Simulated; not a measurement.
The cost of calculations on C3H11NO3Zr

C3H11NO3Zr (SMILES C[O][Zr]([NH2])([O]C)[O]C) has 19 atoms, and is taken here as neutral and with spin multiplicity 1. A run at the CCSD(T)/def2-TZVPP level (427 basis functions) took 65 s, on one NVIDIA H100 GPU and 4 threads of an AMD EPYC 7R13 (Zen 3). Every run below took under five minutes.

Neighbour distances include: Zr–O 1.93 Å, Zr–N 2.05 Å, C–O 1.38 to 1.39 Å, N–H 1.01 Å. Single points, run with an electronic-structure code. Settings: core potential. Each one ran with one NVIDIA H100 GPU and 4 threads of an AMD EPYC 7R13 (Zen 3).

Method     Basis                       Energy (hartree)  Correlation energy (hartree)  HOMO–LUMO gap (eV)  Dipole (D)  Wall time  Notes
LDA        def2-TZVPP (427 functions)  −445.49183        –                             4.78                –           6.5 s
revPBE-D4  def2-TZVPP (427 functions)  −448.74543        –                             4.71                –           6.5 s
B97M-V     def2-TZVPP (427 functions)  −448.73158        –                             5.13                –           8.5 s
r²SCAN-D4  def2-TZVPP (427 functions)  −448.61092        –                             5.52                0.31        8.0 s      also forces
HSE06-D4   def2-TZVPP (427 functions)  −448.31810        –                             6.04                –           10 s
LC-ωPBE    def2-TZVPP (427 functions)  −448.57565        –                             11.22               –           7.0 s
PBE0-D4    def2-TZVPP (427 functions)  −448.34046        –                             6.78                –           6.5 s
B2PLYP     def2-TZVPP (427 functions)  −448.41631        –                             –                   –           8.5 s      7 frozen orbitals
MP2        def2-QZVPP (810 functions)  −447.94930        −1.96400                      –                   –           12 s       7 frozen orbitals
RPA@PBE    def2-TZVPP (427 functions)  −448.68952        −2.84373                      –                   –           7.5 s      7 frozen orbitals
CCSD(T)    def2-TZVPP (427 functions)  −447.88317        −1.92165                      –                   –           65 s       7 frozen orbitals

No ratio to LDA/def2-TZVPP is drawn for the higher levels, because of different settings or a GPU on a shared host.

The CCSD(T)/def2-TZVPP run was launched with:
    dft run in.yaml --threads 4 --pin off --events-out ev --progress --plain --max-ram 66560MiB --backend cuda --devices 0, --max-vram 37GiB

Each time is the wall time of a single run on a host shared with other jobs, which makes it rough. Other jobs may have used the GPU too. The times of the program are those of a development build of December 2026. Unless noted, its times include a search for a lower state from other starts. The results hold for the settings shown, and need not be converged.
